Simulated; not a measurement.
# Timings for C4H7BSeSi: r²SCAN and PBE0

C4H7BSeSi (SMILES Bc1ccc([SiH3])[se]1) has 14 atoms, and is taken here as neutral and with spin multiplicity 3, which need not be its ground state. A run at the PBE0/def2-SVPD level (221 basis functions) finished in 68 s, on 2 threads of an Intel Xeon at 2.5 GHz (Skylake/Cascade Lake). Every run below took under five minutes.

Neighbour distances include: C–Se 1.86 to 1.88 Å, Si–C 1.87 Å, C–C 1.39 to 1.41 Å, B–C 1.52 Å. Single point, run with an electronic-structure code. Settings: def2-SVPD (221 functions); unrestricted. PBE0 took 68 s on 2 threads of an Intel Xeon at 2.5 GHz (Skylake/Cascade Lake). Result: energy −2871.26278 hartree.

Another geometry was used too. Neighbour distances include: C–Se 1.86 to 1.89 Å, Si–C 1.88 Å, C–C 1.37 to 1.40 Å, B–C 1.52 Å. Single point, run with an electronic-structure code. Settings: def2-SVP (155 functions); unrestricted; no search from other starts. r²SCAN-D4 took 13 s on 2 threads of an Intel Xeon at 2.5 GHz (Skylake/Cascade Lake). Result: energy −2871.74204 hartree.

The PBE0/def2-SVPD run was launched with `dft run input.yaml --threads 2 --pin off --max-ram 5220MiB --events-out events.jsonl --progress --plain --runs-dir runs`.

Each time is the wall time of a single run on a shared host, where other jobs can slow it. The times of the program are those of a development build of December 2026. Unless noted, its times include a search for a lower state from other starts. Results belong to these settings; their convergence is not shown here.
